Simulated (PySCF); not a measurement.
Timings for C6H4N2O2: PBE and PBE0

C6H4N2O2 (SMILES CC(C(=O)C#N)=C(O)C#N) has 14 atoms, and is taken here as neutral and with spin multiplicity 1. An NMR calculation at the PBE0/pcSseg-1 level (190 basis functions) needed 26 s in PySCF, on 1 thread of an Arm Neoverse V1. Every run below took under a minute.

Neighbour distances include: C–O 1.23 to 1.32 Å, C–N 1.14 Å, C–C 1.37 to 1.50 Å, O–H 0.99 Å. NMR calculations, run with PySCF 2.14.0 (with in-house routines). Settings: pcSseg-1 (190 functions); density fitting. Each run used 1 thread of an Arm Neoverse V1.

Method  Mean C shielding (ppm)  Mean H shielding (ppm)  HOMO–LUMO gap (eV)  Wall time
PBE     65.5                    26.43                   2.62                41 s
PBE0    67.9                    26.53                   4.45                26 s

With matching settings and hardware, PBE0 took about 0.63 times as long as PBE. A ratio under one can come from fewer iterations or a quieter host.

Times are wall-clock times, each measured once on a host shared with other jobs, which makes it rough. Results belong to these settings; their convergence is not shown here.
